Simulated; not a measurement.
# What LDA and CCSD(T) cost for CH4OSe

CH4OSe (SMILES OC[SeH]) has 7 atoms, and is taken here as neutral and with spin multiplicity 1. A run at the CCSD(T)/def2-TZVPP level (166 basis functions) took 44 s, on 2 threads of an Arm Neoverse V2. Every run below took under a minute.

Neighbour distances include: C–Se 1.97 Å, C–O 1.39 Å, Se–H 1.47 Å, O–H 0.96 Å. Single points, run with an electronic-structure code. Hardware for each run: 2 threads of an Arm Neoverse V2.

| Method | Basis | Energy (hartree) | Correlation energy (hartree) | HOMO–LUMO gap (eV) | Dipole (D) | Wall time | Notes |
| --- | --- | --- | --- | --- | --- | --- | --- |
| LDA | def2-TZVPP (166 functions) | −2512.98308 | – | 4.69 | – | 0.90 s |  |
| BLYP-D4 | def2-TZVPP (166 functions) | −2517.33567 | – | 4.59 | – | 1.4 s |  |
| B97M-V | def2-TZVPP (166 functions) | −2516.86118 | – | 5.25 | – | 7.0 s |  |
| r²SCAN-D4 | def2-TZVPP (166 functions) | −2517.25193 | – | 5.29 | 1.69 | 3.6 s | also forces |
| CAM-B3LYP-D4 | def2-TZVPP (166 functions) | −2517.40438 | – | 9.03 | – | 2.6 s |  |
| HSE06-D4 | def2-TZVPP (166 functions) | −2516.91238 | – | 5.98 | – | 2.2 s |  |
| PBE0-D4 | def2-TZVPP (166 functions) | −2516.91536 | – | 6.76 | – | 2.1 s |  |
| PBE-QIDH | def2-TZVPP (166 functions) | −2516.57851 | – | – | – | 3.9 s | 11 frozen orbitals |
| MP2 | def2-QZVPP (323 functions) | −2516.01663 | −1.02872 | – | – | 13 s | 11 frozen orbitals |
| RPA@PBE | def2-TZVPP (166 functions) | −2515.98022 | −1.08676 | – | – | 3.1 s | 11 frozen orbitals |
| CCSD(T) | def2-TZVPP (166 functions) | −2515.67626 | −0.74145 | – | – | 44 s | 11 frozen orbitals |

At the same numerical settings on the same kind of machine, PBE-QIDH/def2-TZVPP took about 2.7 times as long as BLYP-D4/def2-TZVPP, RPA@PBE/def2-TZVPP about 2.1 times and CCSD(T)/def2-TZVPP about 30 times. No ratio to BLYP-D4/def2-TZVPP is drawn for r²SCAN-D4/def2-TZVPP or MP2/def2-QZVPP, since the runs differ in settings.

The CCSD(T)/def2-TZVPP run was launched with `dft run in.yaml --threads 2 --pin off --events-out ev --progress --plain --max-ram 4352MiB`.

Times are wall-clock times, each measured once on a host shared with other jobs, which makes it rough. The times of the program are those of a development build of December 2026. Unless noted, its times include a search for a lower state from other starts. Results belong to these settings; their convergence is not shown here.
